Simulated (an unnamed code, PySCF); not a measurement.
# Si3H5 at 2 levels of theory: results, times and hardware

Si3H5 has 8 atoms, and is taken here with a charge of +1 and with spin multiplicity 3, which need not be its ground state. A run at the PBE0-D3(BJ)/def2-TZVP level (141 basis functions) finished in 5.6 s in PySCF, on 1 thread of an Arm Neoverse V1.

Neighbour distances: Si–Si 2.25 to 2.38 Å, Si–H 1.48 to 1.49 Å. Single point, computed with PySCF 2.14.0 (with in-house routines). Settings: def2-TZVP (141 functions); unrestricted; density fitting. PBE0-D3(BJ) took 5.6 s on 1 thread of an Arm Neoverse V1. Result: energy −870.76816 hartree.

Another geometry was used too. Neighbour distances: Si–Si 2.28 to 2.40 Å, Si–H 1.46 to 1.48 Å. Single point, computed with the unnamed code. Settings: def2-SVP (79 functions); unrestricted; no search from other starts; r²SCAN-D4. Result: energy −870.71699 hartree.

The r²SCAN-D4/def2-SVP run was launched with `dft run input.yaml --threads 1 --pin off --max-ram 2610MiB --events-out events.jsonl --progress --plain --runs-dir runs`.

Times are wall-clock times, each measured once on a host shared with other jobs, which makes it rough. The results hold for the settings shown, and need not be converged.
